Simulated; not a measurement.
# How long does CCSD(T) take for MgSi2NH7O?

MgSi2NH7O (SMILES [OH][Mg][N]([SiH3])[SiH3]) has 12 atoms, and is taken here as neutral and with spin multiplicity 3, which need not be its ground state. A run at the CCSD(T)/def2-SVP level (117 basis functions) needed 68 s, on 2 threads of an Arm Neoverse V2.

Neighbour distances include: Si–N 1.75 to 1.76 Å, Mg–O 1.93 Å, Mg–N 2.13 Å, Si–H 1.49 to 1.50 Å. Single points, run with an electronic-structure code. Settings: unrestricted. Hardware for each run: 2 threads of an Arm Neoverse V2.

| Method | Basis | Energy (hartree) | Correlation energy (hartree) | Wall time | Notes |
| --- | --- | --- | --- | --- | --- |
| MP2 | def2-TZVPP (276 functions) | −911.83295 | −0.87353 | 18 s | 13 frozen orbitals |
| CCSD(T) | def2-SVP (117 functions) | −911.16728 | −0.64900 | 68 s | 13 frozen orbitals |

No cost ratio is given, since the runs differ in settings.

Another geometry was used too. Neighbour distances include: Si–N 1.71 Å, Mg–O 1.73 Å, Mg–N 2.17 Å, Si–H 1.47 Å. Single point, run with an electronic-structure code. Settings: def2-SVP (117 functions); unrestricted; no search from other starts. r²SCAN-D4 took 4.8 s on 2 threads of an Arm Neoverse V2. Result: energy −912.69985 hartree.

The CCSD(T)/def2-SVP run was launched with `dft run input.yaml --threads 2 --pin off --max-ram 5220MiB --events-out events.jsonl --progress --plain --runs-dir runs`.

Each time is the wall time of a single run on a shared host, where other jobs can slow it. The times of the program are those of a development build of December 2026. Unless noted, its times include a search for a lower state from other starts. The results hold for the settings shown, and need not be converged.
